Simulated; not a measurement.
# C2H6MoS2 at 4 levels of theory: results, times and hardware

C2H6MoS2 (SMILES [CH3][Mo]([CH3])(=[S])=[S]) has 11 atoms, and is taken here as neutral and with spin multiplicity 3, which need not be its ground state. A run at the CCSD(T)/def2-SVP level (125 basis functions) needed 4.0 min, on 2 threads of an Arm Neoverse V1. Every run below took under ten minutes.

Neighbour distances: Mo–S 2.17 Å, Mo–C 2.08 Å, C–H 1.10 to 1.11 Å. Single points, computed with an electronic-structure code. Settings: unrestricted; core potential. Each run used 2 threads of an Arm Neoverse V1.
- MP2 (def2-TZVPP, 286 functions; 12 frozen orbitals): 5.4 min; energy −943.08408 hartree, correlation energy −1.22291 hartree
- CCSD(T) (def2-SVP, 125 functions; 12 frozen orbitals): 4.0 min; energy −942.46769 hartree, correlation energy −0.99965 hartree

No cost ratio is given, since the runs differ in settings. ⟨S²⟩ of the unrestricted determinant reaches 2.39, against 2.00 for a pure spin state. The T1 diagnostic reaches 0.099, so coupled cluster is less dependable here than usual.

Another geometry was used too. Neighbour distances: Mo–S 2.10 Å, Mo–C 2.08 Å, C–H 1.10 Å. Single point, computed with an electronic-structure code. Settings: def2-TZVPD (260 functions); unrestricted; core potential. PBE0 took 78 s on 2 threads of an Arm Neoverse V1. Result: energy −944.09390 hartree.

Another geometry was used too. Neighbour distances: Mo–S 2.18 Å, Mo–C 2.16 Å, C–H 1.10 Å. Single point, computed with an electronic-structure code. Settings: def2-SVP (125 functions); unrestricted; no search from other starts; core potential. r²SCAN-D4 took 8.1 s on 2 threads of an Arm Neoverse V1. Result: energy −944.04155 hartree.

The CCSD(T)/def2-SVP run was launched with `dft run input.yaml --threads 2 --pin off --max-ram 5220MiB --events-out events.jsonl --progress --plain --runs-dir runs`.

Each time is the wall time of a single run on a host shared with other jobs, which makes it rough. The program was a development build of December 2026, and later builds may differ in speed. Unless noted, its times include a search for a lower state from other starts. Results belong to these settings; their convergence is not shown here.
